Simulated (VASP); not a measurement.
# What revPBE and r²SCAN cost for LaReAs

The system is a crystal of composition LaReAs. A run at the r²SCAN level (6 atoms, 4×4×3 k mesh) took 13 min in VASP, with 1 MPI rank on an AMD EPYC (Zen 5).

Cell: 6 atoms, space group P4/nmm, edges of 4.823, 4.823 and 6.991 Å, angles of 90°, 27.11 Å³ per atom. Single points with forces and stress, computed with VASP 6.6.1. Settings: a 4×4×3 k mesh; no spin polarisation. Hardware for each run: 1 MPI rank on an AMD EPYC (Zen 5).
- revPBE (plane waves to 600 eV with PAW (As, La, Re)): 2.2 min; no gap, pressure −9.3 GPa, largest force 3.968 eV/Å
- r²SCAN (plane waves to 660 eV with PAW (As, La, Re); also fields on a grid): 13 min; no gap, pressure −11.7 GPa, largest force 4.069 eV/Å

No ratio is drawn from the two times, since the runs differ in settings. The forces show that the atoms are well away from equilibrium. The time of r²SCAN includes a first step with PBE, which took 2.4 min.

Each step of the r²SCAN run was launched with `mpirun -np 1 vasp_std > vasp.out`.

Times are wall-clock times, each measured once on a host shared with other jobs, which makes it rough. Results belong to these settings; their convergence is not shown here.
